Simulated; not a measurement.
# The cost of calculations on SnHSeF3

SnHSeF3 has 6 atoms, and is taken here with a charge of +1 and with spin multiplicity 2. A run at the HSE06/def2-TZVPD level (242 basis functions) took 33 s, on 4 threads of an Arm Neoverse V2. Every run below took under a minute.

Neighbour distances: Sn–Se 2.47 Å, Sn–F 1.89 Å, Se–H 1.47 Å. Single point with forces, run with an electronic-structure code. Settings: def2-TZVPD (242 functions); restricted open-shell; core potential. HSE06 took 33 s on 4 threads of an Arm Neoverse V2. Result: energy −2915.28175 hartree.

Another geometry was used too. Neighbour distances: Sn–Se 2.49 Å, Sn–F 1.92 Å, Se–H 1.47 Å. Single point, computed with an electronic-structure code. Settings: def2-TZVPD (242 functions); unrestricted; core potential. PBE0 took 19 s on 2 threads of an Arm Neoverse V1. Result: energy −2915.29180 hartree.

The HSE06 run was launched with `dft run in.yaml --threads 4 --pin off --events-out ev --progress --plain --max-ram 10444MiB`.

Times are wall-clock times, each measured once on a host shared with other jobs, which makes it rough. The times of the program are those of a development build of December 2026. Unless noted, its times include a search for a lower state from other starts. Results belong to these settings; their convergence is not shown here.
